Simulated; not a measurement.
How long does r²SCAN take for N3H2Se?

N3H2Se (SMILES N#[Se+].[H]N=N[H]) has 6 atoms, and is taken here with a charge of +1 and with spin multiplicity 1. A run at the r²SCAN-D4/def2-SVP level (84 basis functions) finished in 1.1 s, on 2 threads of an Arm Neoverse V2. Every run below took under ten seconds.

Neighbour distances: N–Se 1.53 Å, N–N 1.20 Å, N–H 1.04 Å. No bond of normal length joins NSe and N2H2, which come within 2.52 Å. Single points, run with an electronic-structure code. Each run used 2 threads of an Arm Neoverse V2.

Method     Basis                    Energy (hartree)  Wall time  Notes
r²SCAN-D4  def2-SVP (84 functions)  −2566.04474       1.1 s      no search from other starts
HF         STO-3G (35 functions)    −2535.49536       0.14 s

No cost ratio is given, since the runs differ in settings.

The r²SCAN-D4/def2-SVP run was launched with:
    dft run input.yaml --threads 2 --pin off --max-ram 4350MiB --events-out events.jsonl --progress --plain --runs-dir runs

Each time is the wall time of a single run on a shared host, where other jobs can slow it. The program was a development build of December 2026, and later builds may differ in speed. Unless noted, its times include a search for a lower state from other starts. The results hold for the settings shown, and need not be converged.
